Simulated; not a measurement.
# The cost of calculations on Li12

Li12 has 12 atoms, and is taken here as neutral and with spin multiplicity 3, which need not be its ground state. A run at the PBE0/def2-TZVP level (168 basis functions) took 12 s, on 4 threads of an Arm Neoverse V2. Every run below took under a minute.

Neighbour distances: Li–Li 2.54 to 3.19 Å. Single points, run with an electronic-structure code. Settings: def2-TZVP (168 functions); unrestricted; no search from other starts. Each one ran with 4 threads of an Arm Neoverse V2.

| Method | Energy (hartree) | Wall time | Notes |
| --- | --- | --- | --- |
| PBE | −89.97871 | 6.5 s | started from an earlier run |
| r²SCAN | −90.17890 | 24 s | started from an earlier run |
| PBE0 | −90.02450 | 12 s |  |

No ratio to PBE is drawn for r²SCAN or PBE0, because of different settings or a start from an earlier run. ⟨S²⟩ of the unrestricted determinant reaches 2.18, against 2.00 for a pure spin state.

The PBE0 run was launched with `dft run in.yaml --threads 4 --pin off --events-out ev --progress --plain --max-ram 3916MiB`.

Times are wall-clock times, each measured once on a shared host, where other jobs can slow it. The program was a development build of December 2026, and later builds may differ in speed. Results belong to these settings; their convergence is not shown here.
